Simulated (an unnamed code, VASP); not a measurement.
# SrAl15O23: results and run times by method

The system is a supercell of composition SrAl15O23 with a charge of −1 per cell. A run at the HSE06 level (39 atoms, 1×1×1 shifted k mesh) needed 16 s in the unnamed code, on 8 threads of an Arm Neoverse V2, building on an earlier run.

Cell: 39 atoms, edges of 5.181, 10.361 and 10.361 Å, angles of 55.3°, 8.98 Å³ per atom. Single points with forces, run with the unnamed code. Settings: a 1×1×1 shifted k mesh; no spin polarisation. Each run used 8 threads of an Arm Neoverse V2.

| Method | Basis | Gap (eV) | Largest force (eV/Å) | Wall time | Notes |
| --- | --- | --- | --- | --- | --- |
| PBE | PAW (an earlier set), 550 eV | 3.45 | 0.011 | 2.5 s |  |
| r²SCAN | PAW (an earlier set), 500 eV | 3.87 | 0.197 | 3.5 s |  |
| HSE06 | PAW (an earlier set), 420 eV | 4.61 | 0.196 | 16 s | started from an earlier run; also populations and analysis of states |

No ratio to PBE is drawn for r²SCAN or HSE06, since the runs differ in settings.

The cell is the same as above. Single points with forces and stress, computed with VASP 6.6.1. Settings: no spin polarisation. Each run used 1 MPI rank on an Intel Xeon.

| Method | Basis | k mesh | Largest force (eV/Å) | Notes |
| --- | --- | --- | --- | --- |
| PBE | PAW (Al, O, Sr_sv), 520 eV | 1×1×1 | 0.818 |  |
| r²SCAN | PAW (Al, O, Sr_sv), 580 eV | 1×1×1 shifted | 0.300 | symmetry off |
| HSE06 | PAW (Al, O, Sr_sv), 520 eV | 1×1×1 shifted | 0.262 | PRECFOCK = Fast; symmetry off |

The HSE06 (unnamed code) run was launched with `dft run input.yaml --threads 8 --pin off --max-ram 19783MiB --backend cpu --events-out ev --progress --plain --runs-dir out`.

Times are wall-clock times, each measured once on a shared host, where other jobs can slow it. The unnamed code was a development build of December 2026, and later builds may differ in speed. Gaps lie between the cell's highest filled and lowest empty level on the k mesh. The 1×1×1 mesh is coarse, and a denser one would cost more. The results hold for the settings shown, and need not be converged.
